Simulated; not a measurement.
BeSi4: results and run times by method

BeSi4 has 5 atoms, and is taken here with a charge of −1 and with spin multiplicity 2. A run at the CCSD(T)/cc-pVTZ level (166 basis functions) needed 71 s, on 4 threads of an Arm Neoverse V2.

Neighbour distances: Si–Si 2.35 to 2.72 Å, Be–Si 2.21 to 2.24 Å. Single points, run with an electronic-structure code. Settings: unrestricted; no search from other starts. Each one ran with 4 threads of an Arm Neoverse V2.

Method     Basis                       Energy (hartree)  Correlation energy (hartree)  Wall time  Notes
LDA        def2-TZVPD (194 functions)  −1167.96257       –                             2.1 s      started from an earlier run
revPBE-D4  def2-TZVPD (194 functions)  −1172.54348       –                             4.5 s      started from an earlier run
r²SCAN-D4  def2-TZVPD (194 functions)  −1172.63324       –                             13 s       started from an earlier run
HF         STO-3G (41 functions)       −1156.54897       –                             0.30 s
B3LYP-D4   def2-TZVPD (194 functions)  −1172.81698       –                             8.5 s      started from an earlier run
PBE0-D4    def2-TZVPD (194 functions)  −1172.24672       –                             8.0 s      started from an earlier run
MP2        def2-TZVPD (194 functions)  −1170.84015       −0.52883                      4.8 s      20 frozen orbitals; started from an earlier run
CCSD(T)    cc-pVTZ (166 functions)     −1170.91881       −0.58924                      71 s       20 frozen orbitals

No ratio to LDA/def2-TZVPD is drawn for the higher levels, because of different settings or a start from an earlier run. The highest filled level lies above zero in at least one run, where the extra charge is then held only by the finite basis.

The CCSD(T)/cc-pVTZ run was launched with:
    dft run in.yaml --threads 4 --pin off --events-out ev --progress --plain --max-ram 4787MiB

Times are wall-clock times, each measured once on a host shared with other jobs, which makes it rough. The program was a development build of December 2026, and later builds may differ in speed. Results belong to these settings; their convergence is not shown here.
